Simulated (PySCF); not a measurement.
What KT3 and PBE0 cost for C6H8S

C6H8S (SMILES CCc1cccs1) has 15 atoms, and is taken here as neutral and with spin multiplicity 1. An NMR calculation at the PBE0/pcSseg-1 level (166 basis functions) took 28 s in PySCF, on 1 thread of an Intel Xeon Platinum 8488C (Sapphire Rapids). Every run below took under five minutes.

Neighbour distances: C–S 1.72 to 1.74 Å, C–C 1.35 to 1.53 Å, C–H 1.07 to 1.09 Å. NMR calculations, computed with PySCF 2.14.0 (with in-house routines). Settings: density fitting. Hardware for each run: 1 thread of an Intel Xeon Platinum 8488C (Sapphire Rapids).

Method  Basis                     Mean C shielding (ppm)  Mean H shielding (ppm)  HOMO–LUMO gap (eV)  Wall time  Notes
KT3     IGLO-II (215 functions)   98.8                    28.48                   4.45                82 s
PBE0    pcSseg-1 (166 functions)  86.5                    27.89                   6.30                28 s       also field gradients and fields on a grid

No ratio is drawn from the two times, since the runs differ in settings.

Times are wall-clock times, each measured once on a host shared with other jobs, which makes it rough. The results hold for the settings shown, and need not be converged.
